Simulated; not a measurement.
How long does CCSD(T) take for CH6O2SiSn?

CH6O2SiSn (SMILES O[Si]1([SnH3])CO1) has 11 atoms, and is taken here as neutral and with spin multiplicity 1. A run at the CCSD(T)/def2-TZVPP level (269 basis functions) took 3.3 min, on 4 threads of a virtual AMD Turin. Every run below took under five minutes.

Neighbour distances include: Sn–Si 2.55 Å, Si–O 1.64 to 1.66 Å, Si–C 1.80 Å, C–O 1.49 Å. Single points, computed with an electronic-structure code. Settings: core potential. Hardware for each run: 4 threads of a virtual AMD Turin.

Method     Basis                       Energy (hartree)  Correlation energy (hartree)  HOMO–LUMO gap (eV)  Dipole (D)  Wall time  Notes
LDA        def2-TZVPP (269 functions)  −693.11669        –                             4.73                –           1.5 s
revPBE-D4  def2-TZVPP (269 functions)  −696.01762        –                             4.78                –           1.9 s
B97M-V     def2-TZVPP (269 functions)  −695.95752        –                             5.13                –           6.0 s
r²SCAN-D4  def2-TZVPP (269 functions)  −696.03116        –                             5.20                2.09        3.2 s      also forces
BHLYP-D4   def2-TZVPP (269 functions)  −695.90745        –                             8.67                –           3.0 s
HSE06-D4   def2-TZVPP (269 functions)  −695.73373        –                             5.99                –           2.8 s
PBE0-D4    def2-TZVPP (269 functions)  −695.75164        –                             6.76                –           2.8 s
PBE-QIDH   def2-TZVPP (269 functions)  −695.43617        –                             –                   –           6.0 s      12 frozen orbitals
MP2        def2-QZVPP (503 functions)  −694.86383        −1.36522                      –                   –           18 s       12 frozen orbitals
RPA@PBE    def2-TZVPP (269 functions)  −695.10387        −1.70062                      –                   –           7.0 s      12 frozen orbitals
CCSD(T)    def2-TZVPP (269 functions)  −694.63897        −1.16066                      –                   –           3.3 min    12 frozen orbitals

With matching settings and hardware, PBE-QIDH/def2-TZVPP took about 4.0 times as long as LDA/def2-TZVPP, RPA@PBE/def2-TZVPP about 4.7 times and CCSD(T)/def2-TZVPP about 130 times. No ratio to LDA/def2-TZVPP is drawn for r²SCAN-D4/def2-TZVPP or MP2/def2-QZVPP, since the runs differ in settings.

Times are wall-clock times, each measured once on a shared host, where other jobs can slow it. The program was a development build of December 2026, and later builds may differ in speed. Unless noted, its times include a search for a lower state from other starts. Results belong to these settings; their convergence is not shown here.
